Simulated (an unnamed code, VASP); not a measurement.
SbAs at 4 levels of theory: results, times and hardware

The system is a crystal of composition SbAs. A run at the G₀W₀@PBE level (2 atoms, 3×3×3 k mesh) needed 25 s in the unnamed code, on 4 threads of an AMD EPYC (Zen 3).

Cell: 2 atoms, space group R-3m, edges of 4.295 Å, angles of 55.9°, 25.35 Å³ per atom. Single points, computed with the unnamed code. Settings: no spin polarisation.

Method    Basis              k mesh  Gap (eV)  Pressure (GPa)  Wall time  Hardware                                                 Notes
PBE       all-electron LAPW  3×3×3   0.62      0.4             2.9 s      1 thread, Intel Xeon Platinum 8375C (Ice Lake)           also forces and stress
r²SCAN    PAW, 500 eV        6×6×6   none      −2.5            5.4 s      1 thread, Arm Neoverse V1                                also forces and stress
PBE0      PAW, 600 eV        6×6×6   none      –               89 s       4 threads, Intel Xeon at 2.5 GHz (Skylake/Cascade Lake)  also forces
G₀W₀@PBE  PAW, 500 eV        3×3×3   0.92      –               25 s       4 threads, AMD EPYC (Zen 3)                              190 empty bands; screening to 220 eV; contour deformation

No ratio to PBE is drawn for r²SCAN, PBE0 or G₀W₀@PBE, since the runs differ in hardware and settings. The 0.92 eV of G₀W₀@PBE is a quasiparticle gap; its starting point has 0.62 eV.

The cell is the same as above. Single points with forces and stress, computed with VASP 6.6.1. Settings: plane waves to 520 eV with PAW (As, Sb); a 6×6×6 k mesh; no spin polarisation.

Method  Gap (eV)  Pressure (GPa)  Hardware                                                 Notes
PBE     none      −1.1            1 MPI rank, Intel Xeon 6975P-C (Granite Rapids)          also fields on a grid
r²SCAN  none      −2.6            1 MPI rank, Intel Xeon Platinum 8488C (Sapphire Rapids)
PBE0    none      −4.7            1 MPI rank, Intel Xeon 6975P-C (Granite Rapids)          PRECFOCK = Fast; also bands on a path

The starting cell is the same as above. Relaxations of cell and atoms, run with the unnamed code. Settings: a 10×10×10 k mesh; no spin polarisation. Each one ran with 2 threads of an AMD EPYC 9B45 (Zen 5).

Method  Basis                         Relaxed volume (Å³/atom)  Gap (eV)  Wall time
PBE     PAW (an earlier set), 420 eV  25.04                     none      5.7 s
r²SCAN  PAW (an earlier set), 500 eV  24.47                     none      16 s

No cost ratio is given, since the runs differ in settings.

The G₀W₀@PBE run was launched with:
    dft run input.yaml --threads 4 --pin off --max-ram 12288MiB --backend cpu --events-out ev --progress --plain --runs-dir out

Each time is the wall time of a single run on a shared host, where other jobs can slow it. The unnamed code was a development build of December 2026, and later builds may differ in speed. Gaps are read on the k mesh, which can miss the band edges. The results hold for the settings shown, and need not be converged.
